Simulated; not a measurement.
# The cost of calculations on BH2SF4

BH2SF4 has 8 atoms, and is taken here with a charge of −1 and with spin multiplicity 1. A geometry optimisation at the B3LYP-D4/def2-SVPD level (155 basis functions) finished in 1.9 min, on 1 thread of an Arm Neoverse V2. Every run below took under five minutes.

Neighbour distances at the start: B–F 1.41 to 1.45 Å, S–H 1.36 to 1.38 Å. No bond of normal length joins BF4 and H2S, which come within 1.86 Å. Geometry optimisations, computed with an electronic-structure code. Settings: def2-SVPD (155 functions). Each run used 1 thread of an Arm Neoverse V2.
- LDA: 54 s; energy −819.34525 hartree
- HF: 92 s; energy −821.01063 hartree
- B3LYP-D4: 1.9 min; energy −823.56107 hartree

No ratio to LDA is drawn for B3LYP-D4, because of possibly different numbers of steps.

The B3LYP-D4 run was launched with `dft run input.yaml --threads 1 --pin off --max-ram 2560MiB --backend cpu --events-out ev --progress --plain --runs-dir out`.

Times are wall-clock times, each measured once on a shared host, where other jobs can slow it. The program was a development build of December 2026, and later builds may differ in speed. Unless noted, its times include a search for a lower state from other starts. Results belong to these settings; their convergence is not shown here.
